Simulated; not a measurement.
# How long does r²SCAN take for CH6FKSi2?

CH6FKSi2 (SMILES F[SiH2]C[SiH+][KH-]) has 11 atoms, and is taken here as neutral and with spin multiplicity 1. A run at the r²SCAN-D4/def2-SVP level (118 basis functions) needed 4.5 s, on 2 threads of an Arm Neoverse V1. Every run below took under ten seconds.

Neighbour distances include: K–Si 3.17 Å, Si–F 1.63 Å, Si–C 1.89 to 1.91 Å, K–H 1.84 Å. Single points, computed with an electronic-structure code. Hardware for each run: 2 threads of an Arm Neoverse V1.

| Method | Basis | Energy (hartree) | Wall time | Notes |
| --- | --- | --- | --- | --- |
| r²SCAN-D4 | def2-SVP (118 functions) | −1319.87003 | 4.5 s | no search from other starts |
| HF | STO-3G (47 functions) | −1303.10099 | 0.24 s |  |

No cost ratio is given, since the runs differ in settings.

The r²SCAN-D4/def2-SVP run was launched with `dft run input.yaml --threads 2 --pin off --max-ram 4350MiB --events-out events.jsonl --progress --plain --runs-dir runs`.

Times are wall-clock times, each measured once on a host shared with other jobs, which makes it rough. The program was a development build of December 2026, and later builds may differ in speed. Unless noted, its times include a search for a lower state from other starts. Results belong to these settings; their convergence is not shown here.
